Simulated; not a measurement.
Timings for La8Al8HO24: PBE, HSE06 and more

The system is a supercell of composition La8Al8HO24 with a charge of −1 per cell. A run at the HSE06 level (41 atoms, 1×1×1 shifted k mesh) finished in 52 s, on 8 threads of an Arm Neoverse V2, building on an earlier run.

Cell: 41 atoms, edges of 5.395, 10.789 and 10.789 Å, angles of 60.2°, 10.88 Å³ per atom. Single points with forces, computed with an electronic-structure code. Settings: a 1×1×1 shifted k mesh; no spin polarisation. Each run used 8 threads of an Arm Neoverse V2.

Method  Basis                         Gap (eV)  Largest force (eV/Å)  Wall time  Notes
PBE     PAW (an earlier set), 420 eV  2.63      0.009                 1.9 s      started from an earlier run; also populations and analysis of states
r²SCAN  PAW (an earlier set), 500 eV  3.05      0.136                 6.5 s
HSE06   PAW (an earlier set), 420 eV  3.97      0.189                 52 s       started from an earlier run; also populations and analysis of states

No ratio to PBE is drawn for r²SCAN or HSE06, because of different settings or a start from an earlier run. From PBE to HSE06 the gap goes from 2.63 to 3.97 eV.

The HSE06 run was launched with:
    dft run input.yaml --threads 8 --pin off --max-ram 18841MiB --backend cpu --events-out ev --progress --plain --runs-dir out

Times are wall-clock times, each measured once on a shared host, where other jobs can slow it. The program was a development build of December 2026, and later builds may differ in speed. Gaps lie between the cell's highest filled and lowest empty level on the k mesh. The 1×1×1 mesh is coarse, and a denser one would cost more. Results belong to these settings; their convergence is not shown here.
